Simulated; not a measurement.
# Timings for C3H8BCl: PBE, CCSD(T) and more

C3H8BCl (SMILES CB(C)CCl) has 13 atoms, and is taken here as neutral and with spin multiplicity 1. A run at the CCSD(T)/def2-TZVPP level (278 basis functions) finished in 2.2 min, on 4 threads of an Intel Xeon Platinum 8488C (Sapphire Rapids). Every run below took under five minutes.

Neighbour distances: C–Cl 1.81 Å, B–C 1.56 to 1.58 Å, C–H 1.09 to 1.10 Å. Single points, run with an electronic-structure code. Each run used 4 threads of an Intel Xeon Platinum 8488C (Sapphire Rapids).

| Method | Basis | Energy (hartree) | Correlation energy (hartree) | HOMO–LUMO gap (eV) | Dipole (D) | Wall time | Notes |
| --- | --- | --- | --- | --- | --- | --- | --- |
| PBE-D4 | def2-TZVPP (278 functions) | −603.86942 | – | 5.05 | 1.62 | 2.4 s | also forces |
| r²SCAN-D4 | def2-TZVPP (278 functions) | −604.14434 | – | 5.68 | 1.76 | 3.7 s | also forces |
| B3LYP-D4 | def2-TZVPP (278 functions) | −604.31026 | – | 6.98 | 1.72 | 4.5 s | also forces |
| PBE0-D4 | def2-TZVPP (278 functions) | −603.93724 | – | 7.42 | – | 2.9 s |  |
| ωB97X-V | def2-TZVPP (278 functions) | −604.16022 | – | 12.06 | – | 6.5 s |  |
| B2PLYP | def2-TZVPP (278 functions) | −603.99119 | – | – | – | 6.0 s | 9 frozen orbitals |
| MP2 | def2-QZVPP (538 functions) | −603.42370 | −0.87808 | – | – | 26 s | 9 frozen orbitals |
| CCSD(T) | def2-TZVPP (278 functions) | −603.44167 | −0.91543 | – | – | 2.2 min | 9 frozen orbitals |

With matching settings and hardware, r²SCAN-D4/def2-TZVPP took about 1.5 times as long as PBE-D4/def2-TZVPP, and B3LYP-D4/def2-TZVPP about 1.9 times. No ratio to PBE-D4/def2-TZVPP is drawn for the other higher levels, since the runs differ in settings.

The CCSD(T)/def2-TZVPP run was launched with `dft run in.yaml --threads 4 --pin off --events-out ev --progress --plain --max-ram 10444MiB`.

Times are wall-clock times, each measured once on a shared host, where other jobs can slow it. The times of the program are those of a development build of December 2026. Unless noted, its times include a search for a lower state from other starts. The results hold for the settings shown, and need not be converged.
